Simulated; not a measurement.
# CH4BFO: results and run times by method

CH4BFO has 8 atoms, and is taken here as neutral and with spin multiplicity 1. A run at the CCSD(T)/def2-TZVPP level (180 basis functions) needed 47 s, on 2 threads of an Arm Neoverse V2.

Neighbour distances: B–F 1.28 Å, B–O 1.21 Å, C–H 1.09 Å. No bond of normal length joins BOF and CH4, which come within 2.87 Å. The geometry need not be a minimum. Single points, computed with an electronic-structure code. Hardware for each run: 2 threads of an Arm Neoverse V2.

| Method | Basis | Energy (hartree) | Correlation energy (hartree) | HOMO–LUMO gap (eV) | Wall time | Notes |
| --- | --- | --- | --- | --- | --- | --- |
| LDA | def2-TZVPP (180 functions) | −238.77040 | – | – | 0.90 s |  |
| PBE-D4 | def2-TZVPP (180 functions) | −240.35053 | – | – | 1.4 s |  |
| B97M-V | def2-TZVPP (180 functions) | −240.57673 | – | – | 6.5 s |  |
| r²SCAN-D4 | def2-TZVPP (180 functions) | −240.50088 | – | – | 2.9 s |  |
| HF | STO-3G (24 functions) | −236.05409 | – | – | 0.10 s |  |
| B3LYP-D4 | def2-TZVPP (180 functions) | −240.64116 | – | – | 1.9 s |  |
| PBE0-D4 | def2-TZVPP (180 functions) | −240.35821 | – | 9.79 | 2.0 s |  |
| ωB97M-V | def2-TZVPP (180 functions) | −240.53841 | – | – | 5.5 s |  |
| B2PLYP | def2-TZVPP (180 functions) | −240.46345 | – | – | 3.2 s | 4 frozen orbitals |
| MP2 | def2-QZVPP (348 functions) | −240.21896 | −0.82752 | – | 13 s | 4 frozen orbitals |
| RPA@PBE | def2-TZVPP (180 functions) | −240.54149 | −1.20483 | – | 3.7 s | 4 frozen orbitals |
| CCSD(T) | def2-TZVPP (180 functions) | −240.19088 | −0.81128 | – | 47 s | 4 frozen orbitals |

On like hardware and at like settings, B2PLYP/def2-TZVPP took about 2.2 times as long as PBE-D4/def2-TZVPP, RPA@PBE/def2-TZVPP about 2.6 times and CCSD(T)/def2-TZVPP about 32 times. No ratio to PBE-D4/def2-TZVPP is drawn for MP2/def2-QZVPP, since the runs differ in settings.

The CCSD(T)/def2-TZVPP run was launched with `dft run in.yaml --threads 2 --pin off --events-out ev --progress --plain --max-ram 4352MiB`.

Each time is the wall time of a single run on a host shared with other jobs, which makes it rough. The times of the program are those of a development build of December 2026. Unless noted, its times include a search for a lower state from other starts. The results hold for the settings shown, and need not be converged.
